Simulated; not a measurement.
# How long does CCSD(T) take for InBH4?

InBH4 has 6 atoms, and is taken here as neutral and with spin multiplicity 1. A run at the CCSD(T)/def2-TZVPP level (137 basis functions) finished in 24 s, on 2 threads of an Intel Xeon at 2.5 GHz (Skylake/Cascade Lake). Every run below took under a minute.

Neighbour distances: In–B 2.38 Å, B–H 1.20 to 1.25 Å. Single points, run with an electronic-structure code. Settings: core potential. Each one ran with 2 threads of an Intel Xeon at 2.5 GHz (Skylake/Cascade Lake).

| Method | Basis | Energy (hartree) | Correlation energy (hartree) | HOMO–LUMO gap (eV) | Dipole (D) | Wall time | Notes |
| --- | --- | --- | --- | --- | --- | --- | --- |
| PBE0 | def2-TZVPD (129 functions) | −217.36252 | – | 5.86 | 3.11 | 4.5 s | also forces |
| CCSD(T) | def2-TZVPP (137 functions) | −216.67921 | −0.45407 | – | – | 24 s | 5 frozen orbitals |

No cost ratio is given, since the runs differ in settings.

Another geometry was used too. Neighbour distances: In–B 2.56 Å, B–H 1.18 to 1.24 Å. Single point, computed with an electronic-structure code. Settings: def2-SVP (60 functions); no search from other starts; core potential. r²SCAN-D4 took 1.8 s on 2 threads of an Intel Xeon at 2.5 GHz (Skylake/Cascade Lake). Result: energy −217.41094 hartree.

The CCSD(T)/def2-TZVPP run was launched with `dft run input.yaml --threads 2 --pin off --max-ram 4350MiB --events-out events.jsonl --progress --plain --runs-dir runs`.

Times are wall-clock times, each measured once on a shared host, where other jobs can slow it. The program was a development build of December 2026, and later builds may differ in speed. Unless noted, its times include a search for a lower state from other starts. Results belong to these settings; their convergence is not shown here.
